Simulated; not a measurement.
# The cost of calculations on CH3ClF2OSi

CH3ClF2OSi (SMILES CO[Si](F)(F)Cl) has 9 atoms, and is taken here as neutral and with spin multiplicity 1. A run at the CCSD(T)/def2-TZVPP level (250 basis functions) needed 3.6 min, on 4 threads of an Arm Neoverse V2. Every run below took under five minutes.

Neighbour distances include: Si–Cl 2.01 Å, Si–F 1.58 Å, Si–O 1.60 Å, C–O 1.42 Å. Single points, run with an electronic-structure code. Hardware for each run: 4 threads of an Arm Neoverse V2.

| Method | Basis | Energy (hartree) | Correlation energy (hartree) | HOMO–LUMO gap (eV) | Dipole (D) | Wall time | Notes |
| --- | --- | --- | --- | --- | --- | --- | --- |
| LDA | def2-TZVPP (250 functions) | −1060.10246 | – | 7.20 | – | 1.2 s |  |
| revPBE-D4 | def2-TZVPP (250 functions) | −1064.67260 | – | 7.45 | – | 2.1 s |  |
| B97M-V | def2-TZVPP (250 functions) | −1064.63051 | – | 8.23 | – | 8.5 s |  |
| r²SCAN-D4 | def2-TZVPP (250 functions) | −1064.72361 | – | 8.28 | 2.05 | 4.7 s | also forces |
| HSE06-D4 | def2-TZVPP (250 functions) | −1064.30152 | – | 9.26 | – | 3.2 s |  |
| PBE0-D4 | def2-TZVPP (250 functions) | −1064.32958 | – | 10.05 | – | 3.0 s |  |
| ωB97X-V | def2-TZVPP (250 functions) | −1064.69807 | – | 14.66 | – | 7.5 s |  |
| B2PLYP | def2-TZVPP (250 functions) | −1064.48431 | – | – | – | 5.0 s | 14 frozen orbitals |
| MP2 | def2-QZVPP (458 functions) | −1063.55142 | −1.30994 | – | – | 19 s | 14 frozen orbitals |
| RPA@PBE | def2-TZVPP (250 functions) | −1063.99230 | −1.86361 | – | – | 4.8 s | 14 frozen orbitals |
| CCSD(T) | def2-TZVPP (250 functions) | −1063.47774 | −1.27425 | – | – | 3.6 min | 14 frozen orbitals |

At the same numerical settings on the same kind of machine, B2PLYP/def2-TZVPP took about 4.1 times as long as LDA/def2-TZVPP, RPA@PBE/def2-TZVPP about 4.0 times and CCSD(T)/def2-TZVPP about 180 times. No ratio to LDA/def2-TZVPP is drawn for r²SCAN-D4/def2-TZVPP or MP2/def2-QZVPP, since the runs differ in settings.

The CCSD(T)/def2-TZVPP run was launched with `dft run in.yaml --threads 4 --pin off --events-out ev --progress --plain --max-ram 10444MiB`.

Times are wall-clock times, each measured once on a host shared with other jobs, which makes it rough. The times of the program are those of a development build of December 2026. Unless noted, its times include a search for a lower state from other starts. Results belong to these settings; their convergence is not shown here.
